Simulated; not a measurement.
# How long does PBE0 take for Cs4H4?

Cs4H4 has 8 atoms, and is taken here as neutral and with spin multiplicity 3, which need not be its ground state. A run at the PBE0-D4/def2-TZVP level (140 basis functions) took 12 s, on 4 threads of an Arm Neoverse V1.

Neighbour distances: Cs–Cs 3.95 to 5.54 Å, Cs–H 2.68 to 3.23 Å. Single points, computed with an electronic-structure code. Settings: def2-TZVP (140 functions); unrestricted; no search from other starts; core potential. Each one ran with 4 threads of an Arm Neoverse V1.
- PBE-D4 (started from an earlier run): 11 s; energy −82.89957 hartree
- r²SCAN-D4 (started from an earlier run): 18 s; energy −82.90582 hartree
- PBE0-D4: 12 s; energy −82.85938 hartree

No ratio to PBE-D4 is drawn for r²SCAN-D4 or PBE0-D4, because of different settings or a start from an earlier run.

The PBE0-D4 run was launched with `dft run in.yaml --threads 4 --pin off --events-out ev --progress --plain --max-ram 3916MiB`.

Times are wall-clock times, each measured once on a host shared with other jobs, which makes it rough. The program was a development build of December 2026, and later builds may differ in speed. The results hold for the settings shown, and need not be converged.
